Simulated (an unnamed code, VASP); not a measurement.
# How long does r²SCAN take for GaSn3NTe3?

The system is a crystal of composition GaSn3NTe3. A run at the r²SCAN level (8 atoms, 6×6×6 k mesh) needed 49 s in the unnamed code, on 1 thread of an Intel Xeon Platinum 8175M (Skylake).

Starting cell: 8 atoms, space group P6/mmm, edges of 6.171, 6.171 and 5.856 Å, angles of 90°, 90° and 120°, 24.14 Å³ per atom. Relaxation of cell and atoms, computed with VASP 6.6.1. Settings: plane waves to 600 eV with PAW (Ga_d, N, Sn_d, Te); a 3×3×4 k mesh; no spin polarisation; PBE. Result: relaxed volume 26.06 Å³/atom, no gap.

Another cell: 8 atoms, space group P6/mmm, edges of 6.287, 6.287 and 6.103 Å, angles of 90°, 90° and 120°, 26.12 Å³ per atom. Single point with forces and stress, run with the unnamed code. Settings: plane waves to 500 eV with PAW; a 6×6×6 k mesh; no spin polarisation. r²SCAN took 49 s on 1 thread of an Intel Xeon Platinum 8175M (Skylake). Result: no gap, pressure −1.2 GPa.

The r²SCAN run was launched with `dft run input.yaml --threads 1 --pin off --max-ram 2560MiB --backend cpu --events-out ev --progress --plain --runs-dir out`.

Times are wall-clock times, each measured once on a host shared with other jobs, which makes it rough. The times of the unnamed code are those of a development build of December 2026. The results hold for the settings shown, and need not be converged.
